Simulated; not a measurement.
# What PBE and CCSD(T) cost for GeSiNH6Cl

GeSiNH6Cl (SMILES N[SiH](Cl)[GeH3]) has 10 atoms, and is taken here as neutral and with spin multiplicity 1. A run at the CCSD(T)/def2-TZVPP level (247 basis functions) took 2.0 min, on 4 threads of an AMD EPYC 7R43 (Zen 3). Every run below took under five minutes.

Neighbour distances include: Ge–Si 2.37 Å, Si–Cl 2.08 Å, Si–N 1.70 Å, Ge–H 1.54 Å. Single points, computed with an electronic-structure code. Each one ran with 4 threads of an AMD EPYC 7R43 (Zen 3).

| Method | Basis | Energy (hartree) | Correlation energy (hartree) | HOMO–LUMO gap (eV) | Dipole (D) | Wall time | Notes |
| --- | --- | --- | --- | --- | --- | --- | --- |
| PBE-D4 | def2-TZVPP (247 functions) | −2884.46771 | – | 5.71 | 1.95 | 2.4 s | also forces |
| r²SCAN-D4 | def2-TZVPP (247 functions) | −2885.09554 | – | 6.33 | 1.97 | 4.1 s | also forces |
| PBE0-D4 | def2-TZVPP (247 functions) | −2884.59591 | – | 7.81 | – | 3.2 s |  |
| ωB97M-V | def2-TZVPP (247 functions) | −2884.99594 | – | 11.56 | 1.93 | 10 s | also forces |
| ωB97X-V | def2-TZVPP (247 functions) | −2884.86950 | – | 12.07 | – | 6.5 s |  |
| B2PLYP | def2-TZVPP (247 functions) | −2884.52224 | – | – | – | 4.7 s | 20 frozen orbitals |
| MP2 | def2-QZVPP (466 functions) | −2883.04538 | −1.10015 | – | – | 20 s | 20 frozen orbitals |
| CCSD(T) | def2-TZVPP (247 functions) | −2882.74874 | −0.87054 | – | – | 2.0 min | 20 frozen orbitals |

With matching settings and hardware, r²SCAN-D4/def2-TZVPP took about 1.7 times as long as PBE-D4/def2-TZVPP, and ωB97M-V/def2-TZVPP about 4.2 times. No ratio to PBE-D4/def2-TZVPP is drawn for the other higher levels, since the runs differ in settings.

The CCSD(T)/def2-TZVPP run was launched with `dft run in.yaml --threads 4 --pin off --events-out ev --progress --plain --max-ram 10444MiB`.

Times are wall-clock times, each measured once on a shared host, where other jobs can slow it. The program was a development build of December 2026, and later builds may differ in speed. Unless noted, its times include a search for a lower state from other starts. Results belong to these settings; their convergence is not shown here.
